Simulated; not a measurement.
# The cost of calculations on C2H8NPSi2

C2H8NPSi2 (SMILES C#C[SiH](P)[SiH2]N) has 14 atoms, and is taken here as neutral and with spin multiplicity 1. A run at the r²SCAN-D4/def2-SVP level (136 basis functions) needed 1.4 s, on 4 threads of an Arm Neoverse V2.

Neighbour distances include: Si–P 2.25 Å, Si–Si 2.32 Å, Si–N 1.72 Å, Si–C 1.86 Å. Single points, run with an electronic-structure code. Each run used 4 threads of an Arm Neoverse V2.
- r²SCAN-D4 (def2-SVP, 136 functions; no search from other starts): 1.4 s; energy −1055.52384 hartree
- HF (STO-3G, 50 functions): 0.14 s; energy −1041.28654 hartree

No ratio is drawn from the two times, since the runs differ in settings.

The r²SCAN-D4/def2-SVP run was launched with `dft run input.yaml --threads 4 --pin off --max-ram 7830MiB --events-out events.jsonl --progress --plain --runs-dir runs`.

Times are wall-clock times, each measured once on a host shared with other jobs, which makes it rough. The program was a development build of December 2026, and later builds may differ in speed. Unless noted, its times include a search for a lower state from other starts. The results hold for the settings shown, and need not be converged.
